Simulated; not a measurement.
# Timings for CAlFO2: BLYP, CCSD(T) and more

CAlFO2 (SMILES O=[C]1[O][Al]1[F]) has 5 atoms, and is taken here as neutral and with spin multiplicity 1. A run at the CCSD(T)/def2-TZVPP level (166 basis functions) needed 32 s, on 2 threads of an Arm Neoverse V2. Every run below took under a minute.

Neighbour distances: Al–F 1.63 Å, Al–O 1.75 Å, Al–C 1.91 Å, C–O 1.17 to 1.37 Å. Single points, computed with an electronic-structure code. Each one ran with 2 threads of an Arm Neoverse V2.

| Method | Basis | Energy (hartree) | Correlation energy (hartree) | HOMO–LUMO gap (eV) | Dipole (D) | Wall time | Notes |
| --- | --- | --- | --- | --- | --- | --- | --- |
| BLYP-D4 | def2-TZVPP (166 functions) | −531.02876 | – | 3.04 | – | 1.4 s |  |
| revPBE-D4 | def2-TZVPP (166 functions) | −530.90763 | – | 3.11 | – | 1.4 s |  |
| B97M-V | def2-TZVPP (166 functions) | −530.89655 | – | 3.43 | – | 5.5 s |  |
| r²SCAN-D4 | def2-TZVPP (166 functions) | −530.88066 | – | 3.50 | 2.57 | 3.1 s | also forces |
| HF | STO-3G (29 functions) | −522.11370 | – | – | – | 0.15 s |  |
| CAM-B3LYP-D4 | def2-TZVPP (166 functions) | −530.95519 | – | 7.23 | – | 2.0 s |  |
| HSE06-D4 | def2-TZVPP (166 functions) | −530.60544 | – | 4.23 | – | 1.9 s |  |
| PBE0-D4 | def2-TZVPP (166 functions) | −530.62335 | – | 5.00 | – | 1.7 s |  |
| B2PLYP | def2-TZVPP (166 functions) | −530.74954 | – | – | – | 3.1 s | 9 frozen orbitals |
| MP2 | def2-QZVPP (298 functions) | −530.17738 | −1.01152 | – | – | 8.0 s | 9 frozen orbitals |
| RPA@PBE | def2-TZVPP (166 functions) | −530.47600 | −1.40010 | – | – | 3.2 s | 9 frozen orbitals |
| CCSD(T) | def2-TZVPP (166 functions) | −530.11347 | −0.96809 | – | – | 32 s | 9 frozen orbitals |

At the same numerical settings on the same kind of machine, B2PLYP/def2-TZVPP took about 2.1 times as long as BLYP-D4/def2-TZVPP, RPA@PBE/def2-TZVPP about 2.2 times and CCSD(T)/def2-TZVPP about 22 times. No ratio to BLYP-D4/def2-TZVPP is drawn for r²SCAN-D4/def2-TZVPP or MP2/def2-QZVPP, since the runs differ in settings.

The CCSD(T)/def2-TZVPP run was launched with `dft run in.yaml --threads 2 --pin off --events-out ev --progress --plain --max-ram 4352MiB`.

Times are wall-clock times, each measured once on a shared host, where other jobs can slow it. The program was a development build of December 2026, and later builds may differ in speed. Unless noted, its times include a search for a lower state from other starts. The results hold for the settings shown, and need not be converged.
